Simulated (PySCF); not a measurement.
# What mPW1PW91 and PBE0 cost for C5H15Ge2N

C5H15Ge2N (SMILES C=C(C)[C](C)([GeH3])[GeH2][NH2]) has 23 atoms, and is taken here as neutral and with spin multiplicity 1. A run at the PBE0/def2-SVP level (223 basis functions) finished in 35 s in PySCF, on 1 thread of an Intel Xeon Platinum 8375C (Ice Lake). Every run below took under a minute.

Neighbour distances include: Ge–N 1.81 Å, Ge–C 1.99 to 2.03 Å, C–C 1.33 to 1.53 Å, Ge–H 1.50 to 1.51 Å. NMR calculation, computed with PySCF 2.14.0 (with in-house routines). Settings: 6-31G* (178 functions); density fitting. mPW1PW91 took 51 s on 1 thread of an Intel Xeon Platinum 8375C (Ice Lake). Result: mean C shielding 130.7 ppm, mean H shielding 29.81 ppm, HOMO–LUMO gap 6.98 eV.

The geometry is the same as above. Single point, run with PySCF 2.14.0 (with in-house routines). Settings: def2-SVP (223 functions); density fitting. PBE0 took 35 s on 1 thread of an Intel Xeon Platinum 8375C (Ice Lake). Result: energy −4406.74957 hartree, HOMO–LUMO gap 6.87 eV, dipole 1.16 D.

Each time is the wall time of a single run on a shared host, where other jobs can slow it. Results belong to these settings; their convergence is not shown here.
